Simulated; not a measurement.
# VPt: results and run times by method

The system is a crystal of composition VPt. A run at the r²SCAN level (2 atoms, 16×16×16 k mesh) finished in 98 s, on 1 thread of an Arm Neoverse V1. Every run below took under five minutes.

Cell: 2 atoms, space group R-3m, edges of 4.737 Å, angles of 33.7°, 14.55 Å³ per atom. Single points with forces and stress, computed with an electronic-structure code. Settings: spin-polarised. Hardware for each run: 1 thread of an Arm Neoverse V1.
- PBE (plane waves to 420 eV with PAW; 6×6×6 mesh; also populations): 5.6 s; no gap, pressure −0.9 GPa, net moment 0.00 μB
- r²SCAN (plane waves to 500 eV with PAW; 16×16×16 mesh; total moment held): 98 s; no gap, pressure −5.1 GPa, net moment 0.30 μB

No cost ratio is given, since the runs differ in settings.

The r²SCAN run was launched with `dft run input.yaml --threads 1 --pin off --max-ram 3072MiB --backend cpu --events-out ev --progress --plain --runs-dir out`.

Each time is the wall time of a single run on a shared host, where other jobs can slow it. The program was a development build of December 2026, and later builds may differ in speed. Some runs may not have reached the lowest state. The results hold for the settings shown, and need not be converged.
